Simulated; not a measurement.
Pb2S5: results and run times by method

Pb2S5 has 7 atoms, and is taken here as neutral and with spin multiplicity 3, which need not be its ground state. A run at the PBE0-D4/def2-SVP level (142 basis functions) needed 30 s, on 4 threads of an AMD EPYC 7571. Every run below took under a minute.

Neighbour distances: Pb–S 2.58 to 2.73 Å, S–S 2.06 Å. Single points, computed with an electronic-structure code. Settings: def2-SVP (142 functions); unrestricted; no search from other starts; core potential. Each one ran with 4 threads of an AMD EPYC 7571.

Method   Energy (hartree)  Wall time  Notes
LDA      −2368.92219       6.5 s      started from an earlier run
PBE-D4   −2375.49925       16 s       started from an earlier run
PBE0-D4  −2375.57100       30 s

No ratio to PBE-D4 is drawn for PBE0-D4, since the runs differ in settings.

The PBE0-D4 run was launched with:
    dft run in.yaml --threads 4 --pin off --events-out ev --progress --plain --max-ram 4787MiB

Times are wall-clock times, each measured once on a host shared with other jobs, which makes it rough. The times of the program are those of a development build of December 2026. The results hold for the settings shown, and need not be converged.
